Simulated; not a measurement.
# CHBCa: results and run times by method

CHBCa (SMILES [B]1=[CH][Ca]1) has 4 atoms, and is taken here as neutral and with spin multiplicity 3, which need not be its ground state. A run at the PBE0/def2-TZVPD level (119 basis functions) needed 9.0 s, on 1 thread of an Arm Neoverse V2. Every run below took under ten seconds.

Neighbour distances: Ca–C 2.34 Å, Ca–B 2.29 Å, B–C 1.39 Å, C–H 1.09 Å. Single point, run with an electronic-structure code. Settings: def2-TZVPD (119 functions); unrestricted. PBE0 took 9.0 s on 1 thread of an Arm Neoverse V2. Result: energy −740.72370 hartree.

Another geometry was used too. Neighbour distances: Ca–C 2.73 Å, Ca–B 2.13 Å, B–C 1.35 Å, C–H 1.08 Å. Single point, run with an electronic-structure code. Settings: def2-SVP (57 functions); unrestricted; no search from other starts. r²SCAN-D4 took 3.3 s on 1 thread of an Arm Neoverse V2. Result: energy −740.73748 hartree.

The PBE0/def2-TZVPD run was launched with `dft run input.yaml --threads 1 --pin off --max-ram 2610MiB --events-out events.jsonl --progress --plain --runs-dir runs`.

Times are wall-clock times, each measured once on a host shared with other jobs, which makes it rough. The times of the program are those of a development build of December 2026. Unless noted, its times include a search for a lower state from other starts. The results hold for the settings shown, and need not be converged.
